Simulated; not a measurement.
# What PBE and BHLYP cost for CH4FGaN2O

CH4FGaN2O has 10 atoms, and is taken here as neutral and with spin multiplicity 1. A geometry optimisation at the BHLYP-D4/def2-SVP level (122 basis functions) took 2.2 min, on 1 thread of an Arm Neoverse V1. Every run below took under five minutes.

Neighbour distances at the start include: Ga–F 1.78 Å, Ga–O 2.04 Å, Ga–N 1.99 Å, Ga–C 2.39 Å. Geometry optimisations, computed with an electronic-structure code. Settings: def2-SVP (122 functions).
- PBE-D4: 76 s on 1 thread of an Arm Neoverse V1; energy −2248.92846 hartree, dipole 5.88 D
- HF: 61 s on 1 thread of an Arm Neoverse V2; energy −2246.26900 hartree, dipole 6.33 D
- BHLYP-D4: 2.2 min on 1 thread of an Arm Neoverse V1; energy −2249.37932 hartree, dipole 6.18 D

No ratio to PBE-D4 is drawn for BHLYP-D4, because of possibly different numbers of steps.

The BHLYP-D4 run was launched with `dft run input.yaml --threads 1 --pin off --max-ram 2560MiB --backend cpu --events-out ev --progress --plain --runs-dir out`.

Each time is the wall time of a single run on a host shared with other jobs, which makes it rough. The program was a development build of December 2026, and later builds may differ in speed. Unless noted, its times include a search for a lower state from other starts. The results hold for the settings shown, and need not be converged.
